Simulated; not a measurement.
How long does CCSD(T) take for CH5GeNS?

CH5GeNS (SMILES [NH2][GeH2][CH]=S) has 9 atoms, and is taken here as neutral and with spin multiplicity 1. A run at the CCSD(T)/def2-TZVPP level (222 basis functions) finished in 1.8 min, on 4 threads of an Arm Neoverse V2. Every run below took under five minutes.

Neighbour distances include: Ge–N 1.84 Å, Ge–C 1.97 Å, C–S 1.61 Å, Ge–H 1.53 to 1.54 Å. Single points, computed with an electronic-structure code. Each one ran with 4 threads of an Arm Neoverse V2.

Method     Basis                       Energy (hartree)  Correlation energy (hartree)  HOMO–LUMO gap (eV)  Dipole (D)  Wall time  Notes
PBE-D4     def2-TZVPP (222 functions)  −2570.48648       –                             1.51                1.98        2.0 s      also forces
r²SCAN-D4  def2-TZVPP (222 functions)  −2570.99685       –                             1.80                2.06        4.0 s      also forces
B3LYP-D4   def2-TZVPP (222 functions)  −2571.16758       –                             3.23                1.93        3.7 s      also forces
PBE0-D4    def2-TZVPP (222 functions)  −2570.57747       –                             3.63                –           2.3 s
ωB97X-V    def2-TZVPP (222 functions)  −2570.80596       –                             8.17                –           6.5 s
B2PLYP     def2-TZVPP (222 functions)  −2570.51432       –                             –                   –           4.7 s      16 frozen orbitals
MP2        def2-QZVPP (423 functions)  −2569.31997       −1.10883                      –                   –           18 s       16 frozen orbitals
CCSD(T)    def2-TZVPP (222 functions)  −2569.02935       −0.87599                      –                   –           1.8 min    16 frozen orbitals

At the same numerical settings on the same kind of machine, r²SCAN-D4/def2-TZVPP took about 2.0 times as long as PBE-D4/def2-TZVPP, and B3LYP-D4/def2-TZVPP about 1.9 times. No ratio to PBE-D4/def2-TZVPP is drawn for the other higher levels, since the runs differ in settings.

The CCSD(T)/def2-TZVPP run was launched with:
    dft run in.yaml --threads 4 --pin off --events-out ev --progress --plain --max-ram 10444MiB

Each time is the wall time of a single run on a shared host, where other jobs can slow it. The times of the program are those of a development build of December 2026. Unless noted, its times include a search for a lower state from other starts. The results hold for the settings shown, and need not be converged.
